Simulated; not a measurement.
# How long does CCSD(T) take for CH5BrO2Si?

CH5BrO2Si (SMILES CO[SiH](O)Br) has 10 atoms, and is taken here as neutral and with spin multiplicity 1. A run at the CCSD(T)/def2-TZVPP level (253 basis functions) took 12 s, on one NVIDIA H100 GPU and 2 threads of an AMD EPYC 7R13 (Zen 3).

Neighbour distances include: Si–Br 2.21 Å, Si–O 1.62 to 1.63 Å, C–O 1.41 Å, Si–H 1.48 Å. Single points, run with an electronic-structure code.

| Method | Basis | Energy (hartree) | Correlation energy (hartree) | HOMO–LUMO gap (eV) | Dipole (D) | Wall time | Hardware | Notes |
| --- | --- | --- | --- | --- | --- | --- | --- | --- |
| PBE-D4 | def2-TZVPP (253 functions) | −3054.69418 | – | 6.80 | 2.08 | 3.7 s | 2 threads, AMD EPYC 7R13 (Zen 3) | also forces |
| r²SCAN-D4 | def2-TZVPP (253 functions) | −3055.30803 | – | 7.70 | 2.16 | 7.0 s | 2 threads, AMD EPYC 7R13 (Zen 3) | also forces |
| B3LYP-D4 | def2-TZVPP (253 functions) | −3055.50875 | – | 8.48 | 2.18 | 8.5 s | 2 threads, AMD EPYC 7R13 (Zen 3) | also forces |
| PBE0-D4 | def2-TZVPP (253 functions) | −3054.81994 | – | 9.08 | – | 5.5 s | 2 threads, AMD EPYC 7R13 (Zen 3) |  |
| ωB97M-V | def2-TZVPP (253 functions) | −3055.21469 | – | 12.85 | 2.21 | 17 s | 2 threads, AMD EPYC 7R13 (Zen 3) | also forces |
| B2PLYP | def2-TZVPP (253 functions) | −3054.80897 | – | – | – | 9.5 s | 2 threads, AMD EPYC 7R13 (Zen 3) | 17 frozen orbitals |
| MP2 | def2-QZVPP (480 functions) | −3053.58775 | −1.42017 | – | – | 10 s | 1 × NVIDIA H100 + 2 threads, AMD EPYC 7R13 (Zen 3) | 17 frozen orbitals |
| CCSD(T) | def2-TZVPP (253 functions) | −3053.20787 | −1.10869 | – | – | 12 s | 1 × NVIDIA H100 + 2 threads, AMD EPYC 7R13 (Zen 3) | 17 frozen orbitals |

With matching settings and hardware, r²SCAN-D4/def2-TZVPP took about 1.9 times as long as PBE-D4/def2-TZVPP, and ωB97M-V/def2-TZVPP about 4.7 times. No ratio to PBE-D4/def2-TZVPP is drawn for some of the others, since the runs differ in hardware or settings.

Neighbour distances at the start include: Si–Br 2.21 Å, Si–O 1.60 to 1.61 Å, C–O 1.40 Å, Si–H 1.44 Å. Geometry optimisation, run with an electronic-structure code. Settings: def2-TZVP (208 functions). PBE0-D4 took 47 s on one NVIDIA H100 GPU and 2 threads of an AMD EPYC 7R13 (Zen 3). Result: energy −3054.82036 hartree, dipole 1.58 D.

The CCSD(T)/def2-TZVPP run was launched with `dft run in.yaml --threads 2 --pin off --events-out ev --progress --plain --max-ram 32768MiB --backend cuda --devices 0, --max-vram 18GiB`.

Times are wall-clock times, each measured once on a host shared with other jobs, which makes it rough. Other jobs may have used the GPU too. The times of the program are those of a development build of December 2026. Unless noted, its times include a search for a lower state from other starts. Results belong to these settings; their convergence is not shown here.
